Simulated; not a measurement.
# Timings for CdIn31O48: PBEsol and HSE06

The system is a supercell of composition CdIn31O48. A relaxation of the atoms at the HSE06 level (80 atoms, 1×1×1 shifted k mesh) took 71 s, on one NVIDIA GB200 GPU and 8 threads of an Arm Neoverse V2. Every run below took under five minutes.

Starting cell: 80 atoms, edges of 10.161 Å, angles of 90°, 13.12 Å³ per atom. Relaxation of the atoms, run with an electronic-structure code. Further output: populations and analysis of states. Settings: plane waves to 420 eV with PAW; a 1×1×1 shifted k mesh; spin-polarised; symmetry off. HSE06 took 71 s on one NVIDIA GB200 GPU and 8 threads of an Arm Neoverse V2. Result: gap 1.04 eV, net moment 1.00 μB.

Starting cell: 80 atoms, edges of 10.161 Å, angles of 90°, 13.12 Å³ per atom. Its atoms' positions may differ from those above. Relaxation of the atoms, run with an electronic-structure code. Further output: populations. Settings: plane waves to 420 eV with PAW; a 1×1×1 shifted k mesh; spin-polarised; symmetry off. PBEsol took 6.0 s on one NVIDIA GB200 GPU and 8 threads of an Arm Neoverse V2. Result: gap 0.24 eV, net moment 1.00 μB.

The HSE06 run was launched with `dft run in.yaml --threads 8 --pin off --max-ram 118750MiB --runs-dir r --events-out ev --progress --plain --backend cuda --devices 0, --max-vram 170GiB`.

Each time is the wall time of a single run on a host shared with other jobs, which makes it rough. Other jobs may have used the GPU too. The times of the program are those of a development build of December 2026. With spin, its times can include a search for a lower state. Gaps lie between the cell's highest filled and lowest empty level on the k mesh. The results hold for the settings shown, and need not be converged.
